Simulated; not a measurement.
BGeH3: results and run times by method

BGeH3 has 5 atoms, and is taken here with a charge of +1 and with spin multiplicity 4, which need not be its ground state. A run at the CCSDT(Q)/cc-pVDZ level (56 basis functions) needed 1.7 min, on 1 thread of an Arm Neoverse V1.

Neighbour distances: B–Ge 2.04 Å, Ge–H 1.54 Å. Single points, run with an electronic-structure code. Settings: unrestricted.

Method    Basis                    Energy (hartree)  Correlation energy (hartree)  Wall time  Hardware                                            Notes
BLYP      cc-pVDZ (56 functions)   −2103.03413       –                             20 s       1 thread, Arm Neoverse V1
PBE       cc-pVDZ (56 functions)   −2102.63162       –                             19 s       1 thread, Arm Neoverse V1
r²SCAN    cc-pVDZ (56 functions)   −2102.97079       –                             55 s       1 thread, Arm Neoverse V1
HF        cc-pVDZ (56 functions)   −2101.20589       –                             8.5 s      1 thread, Arm Neoverse V1
B3LYP     cc-pVDZ (56 functions)   −2103.04184       –                             16 s       1 thread, Arm Neoverse V1
PBE0      cc-pVDZ (56 functions)   −2102.69294       –                             20 s       1 thread, Arm Neoverse V1
ωB97M-V   cc-pVDZ (56 functions)   −2102.84033       –                             45 s       1 thread, Arm Neoverse V1
PBE-QIDH  cc-pVDZ (56 functions)   −2102.28726       –                             12 s       1 thread, Arm Neoverse V1                           15 frozen orbitals
RPA@PBE   cc-pVDZ (56 functions)   −2101.46385       −0.30595                      19 s       1 thread, Arm Neoverse V1                           15 frozen orbitals
CCSD(T)   cc-pVDZ (56 functions)   −2101.35218       −0.14629                      34 s       1 thread, Arm Neoverse V1                           15 frozen orbitals
CCSD(T)   cc-pVTZ (115 functions)  −2101.45727       −0.17327                      60 s       1 × NVIDIA H100 + 2 threads, AMD EPYC 7R13 (Zen 3)  15 frozen orbitals; also forces
CCSDT(Q)  cc-pVDZ (56 functions)   −2101.35433       −0.14844                      1.7 min    1 thread, Arm Neoverse V1                           15 frozen orbitals

No ratio to PBE/cc-pVDZ is drawn for the higher levels, because of different hardware or settings or searches for a lower state. CCSDT(Q)/cc-pVDZ lies 2.15 millihartree below CCSD(T)/cc-pVDZ. A busy host probably lengthened the run of CCSD(T)/cc-pVTZ.

The CCSDT(Q)/cc-pVDZ run was launched with:
    dft run in.yaml --threads 1 --pin off --events-out ev --progress --plain --max-ram 2393MiB

Times are wall-clock times, each measured once on a host shared with other jobs, which makes it rough. Other jobs may have used the GPU too. The times of the program are those of a development build of December 2026. Unless noted, its times include a search for a lower state from other starts. Results belong to these settings; their convergence is not shown here.
